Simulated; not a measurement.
How long does r²SCAN take for Ca2TaO4?

The system is a crystal of composition Ca2TaO4. A run at the r²SCAN level (14 atoms, 8×8×8 k mesh) needed 3.7 min, on 1 thread of an Intel Xeon at 2.7 GHz. Every run below took under ten minutes.

Cell: 14 atoms, space group Imma, edges of 6.658 Å, angles of 125.5°, 118.8° and 86.5°, 14.33 Å³ per atom. Single points with forces and stress, run with an electronic-structure code. Settings: an 8×8×8 k mesh; no spin polarisation. Hardware for each run: 1 thread of an Intel Xeon at 2.7 GHz.

Method  Basis        Gap (eV)  Pressure (GPa)  Largest force (eV/Å)  Wall time  Notes
PBE     PAW, 420 eV  none      0.0             0.002                 6.3 min    also bands on a path, DOS and populations
r²SCAN  PAW, 500 eV  none      −3.1            0.281                 3.7 min

No ratio is drawn from the two times, since the runs differ in settings.

The r²SCAN run was launched with:
    dft run input.yaml --threads 1 --pin off --max-ram 2560MiB --backend cpu --events-out ev --progress --plain --runs-dir out

Each time is the wall time of a single run on a shared host, where other jobs can slow it. The program was a development build of December 2026, and later builds may differ in speed. The results hold for the settings shown, and need not be converged.
